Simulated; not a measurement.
# AlSiNH3TeF at 2 levels of theory: results, times and hardware

AlSiNH3TeF (SMILES F[SiH]1[NH][Al]1[TeH]) has 8 atoms, and is taken here as neutral and with spin multiplicity 1. A geometry optimisation at the ωB97X-V/def2-SVP level (105 basis functions) took 3.7 min, on 1 thread of an Arm Neoverse V2. Every run below took under five minutes.

Neighbour distances at the start include: Al–Te 2.55 Å, Al–Si 2.32 Å, Si–F 1.65 Å, Si–N 1.77 Å. Geometry optimisations, computed with an electronic-structure code. Settings: def2-SVP (105 functions); core potential. Hardware for each run: 1 thread of an Arm Neoverse V2.

| Method | Energy (hartree) | Dipole (D) | Wall time |
| --- | --- | --- | --- |
| PBE-D4 | −955.70956 | 2.08 | 27 s |
| ωB97X-V | −955.99447 | 2.18 | 3.7 min |

No cost ratio is given, because of possibly different numbers of steps.

The ωB97X-V run was launched with `dft run input.yaml --threads 1 --pin off --max-ram 2560MiB --backend cpu --events-out ev --progress --plain --runs-dir out`.

Each time is the wall time of a single run on a shared host, where other jobs can slow it. The program was a development build of December 2026, and later builds may differ in speed. Unless noted, its times include a search for a lower state from other starts. The results hold for the settings shown, and need not be converged.
